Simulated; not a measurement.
# The cost of calculations on MgH2OCl

MgH2OCl has 5 atoms, and is taken here with a charge of +1 and with spin multiplicity 1. A run at the CCSD(T)/def2-TZVPP level (133 basis functions) took 14 s, on 2 threads of an Arm Neoverse V2. Every run below took under a minute.

Neighbour distances: Mg–Cl 2.43 Å, Mg–O 1.71 Å, Cl–H 1.30 Å, O–H 0.95 Å. Single points, run with an electronic-structure code. Settings: def2-TZVPP (133 functions). Each run used 2 threads of an Arm Neoverse V2.

| Method | Energy (hartree) | Correlation energy (hartree) | HOMO–LUMO gap (eV) | Wall time | Notes |
| --- | --- | --- | --- | --- | --- |
| PBE-D4 | −736.14558 | – | – | 0.90 s |  |
| r²SCAN-D4 | −736.44672 | – | – | 2.4 s |  |
| B3LYP-D4 | −736.57932 | – | – | 1.3 s |  |
| PBE0-D4 | −736.20080 | – | 5.32 | 1.2 s |  |
| ωB97M-V | −736.48051 | – | – | 5.0 s |  |
| CCSD(T) | −735.66935 | −0.67581 | – | 14 s | 7 frozen orbitals |

On like hardware and at like settings, ωB97M-V took about 2.1 times as long as r²SCAN-D4, and CCSD(T) about 5.7 times.

The CCSD(T) run was launched with `dft run in.yaml --threads 2 --pin off --events-out ev --progress --plain --max-ram 4352MiB`.

Times are wall-clock times, each measured once on a shared host, where other jobs can slow it. The times of the program are those of a development build of December 2026. Unless noted, its times include a search for a lower state from other starts. The results hold for the settings shown, and need not be converged.
